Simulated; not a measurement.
# Timings for C2H13NSi3: BLYP and B3LYP

C2H13NSi3 has 19 atoms, and is taken here as neutral and with spin multiplicity 1. A geometry optimisation at the B3LYP-D4/STO-3G level (55 basis functions) needed 7.1 min, on 1 thread of an Intel Xeon at 2.5 GHz (Skylake/Cascade Lake). Every run below took under ten minutes.

Neighbour distances at the start include: Si–Si 2.22 Å, Si–N 1.82 Å, C–N 1.47 Å, Si–H 1.46 Å. Geometry optimisations, computed with an electronic-structure code.

| Method | Basis | Energy (hartree) | Dipole (D) | Wall time | Hardware |
| --- | --- | --- | --- | --- | --- |
| BLYP | 6-31G (92 functions) | −1006.97517 | 1.21 | 2.7 min | 1 thread, Arm Neoverse V1 |
| B3LYP-D4 | STO-3G (55 functions) | −995.60819 | 0.69 | 7.1 min | 1 thread, Intel Xeon at 2.5 GHz (Skylake/Cascade Lake) |

No ratio is drawn from the two times, since the runs differ in hardware and settings.

The B3LYP-D4/STO-3G run was launched with `dft run input.yaml --threads 1 --pin off --max-ram 2048MiB --backend cpu --events-out ev --progress --plain --runs-dir out`.

Times are wall-clock times, each measured once on a shared host, where other jobs can slow it. The program was a development build of December 2026, and later builds may differ in speed. Unless noted, its times include a search for a lower state from other starts. Results belong to these settings; their convergence is not shown here.
